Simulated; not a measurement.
# How long does CCSD(T) take for Si2H6SeO?

Si2H6SeO has 10 atoms, and is taken here as neutral and with spin multiplicity 1. A run at the CCSD(T)/def2-TZVPP level (247 basis functions) finished in 92 s, on 8 threads of an Arm Neoverse V2.

Neighbour distances: Si–Se 2.28 Å, Si–O 1.63 to 1.64 Å, Se–H 1.47 Å, Si–H 1.48 to 1.49 Å. The geometry need not be a minimum. Single points, run with an electronic-structure code. Each run used 8 threads of an Arm Neoverse V2.

| Method | Basis | Energy (hartree) | Correlation energy (hartree) | HOMO–LUMO gap (eV) | Wall time | Notes |
| --- | --- | --- | --- | --- | --- | --- |
| LDA | def2-TZVPP (247 functions) | −3053.20232 | – | – | 0.85 s |  |
| PBE-D4 | def2-TZVPP (247 functions) | −3058.78370 | – | – | 1.4 s |  |
| B97M-V | def2-TZVPP (247 functions) | −3058.92416 | – | – | 5.5 s |  |
| r²SCAN-D4 | def2-TZVPP (247 functions) | −3059.43312 | – | – | 2.7 s |  |
| B3LYP-D4 | def2-TZVPP (247 functions) | −3059.63255 | – | – | 1.9 s |  |
| PBE0-D4 | def2-TZVPP (247 functions) | −3058.92509 | – | 7.18 | 2.1 s |  |
| ωB97M-V | def2-TZVPP (247 functions) | −3059.32173 | – | – | 5.5 s |  |
| PBE-QIDH | def2-TZVPP (247 functions) | −3058.42681 | – | – | 3.5 s | 20 frozen orbitals |
| MP2 | def2-QZVPP (466 functions) | −3057.41845 | −1.10050 | – | 13 s | 20 frozen orbitals |
| RPA@PBE | def2-TZVPP (247 functions) | −3057.45131 | −1.27014 | – | 3.0 s | 20 frozen orbitals |
| CCSD(T) | def2-TZVPP (247 functions) | −3057.07801 | −0.83029 | – | 92 s | 20 frozen orbitals |

At the same numerical settings on the same kind of machine, PBE-QIDH/def2-TZVPP took about 2.6 times as long as PBE-D4/def2-TZVPP, RPA@PBE/def2-TZVPP about 2.2 times and CCSD(T)/def2-TZVPP about 68 times. No ratio to PBE-D4/def2-TZVPP is drawn for MP2/def2-QZVPP, since the runs differ in settings.

The CCSD(T)/def2-TZVPP run was launched with `dft run in.yaml --threads 8 --pin off --events-out ev --progress --plain --max-ram 19148MiB`.

Each time is the wall time of a single run on a host shared with other jobs, which makes it rough. The times of the program are those of a development build of December 2026. Unless noted, its times include a search for a lower state from other starts. Results belong to these settings; their convergence is not shown here.
